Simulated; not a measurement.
# Timings for C127O: PBEsol and HSE06

The system is a supercell of composition C127O. A run at the HSE06 level (128 atoms, 1×1×1 shifted k mesh) needed 25 s, on one NVIDIA GB300 GPU and 8 threads of an Arm Neoverse V2. Every run below took under a minute.

Cell: 128 atoms, edges of 10.052 Å, angles of 60°, 5.61 Å³ per atom. Single point with forces, populations and analysis of states, computed with an electronic-structure code. Settings: plane waves to 420 eV with PAW; a 1×1×1 shifted k mesh; no spin polarisation; symmetry off. HSE06 took 25 s on one NVIDIA GB300 GPU and 8 threads of an Arm Neoverse V2. Result: gap 1.46 eV, largest force 0.778 eV/Å.

The forces show that the atoms are well away from equilibrium.

Starting cell: 128 atoms, edges of 10.052 Å, angles of 60°, 5.61 Å³ per atom. Its atoms' positions may differ from those above. Relaxation of the atoms, run with an electronic-structure code. Further output: populations. Settings: plane waves to 420 eV with PAW; a 1×1×1 shifted k mesh; no spin polarisation; symmetry off. PBEsol took 14 s on one NVIDIA GB300 GPU and 8 threads of an Arm Neoverse V2. Result: gap 0.91 eV.

The HSE06 run was launched with `dft run in.yaml --threads 8 --pin off --max-ram 118750MiB --runs-dir r --events-out ev --progress --plain --backend cuda --devices 0,`.

Times are wall-clock times, each measured once on a host shared with other jobs, which makes it rough. Other jobs may have used the GPU too. The program was a development build of December 2026, and later builds may differ in speed. Gaps lie between the cell's highest filled and lowest empty level on the k mesh. The 1×1×1 mesh is coarse, and a denser one would cost more. Results belong to these settings; their convergence is not shown here.
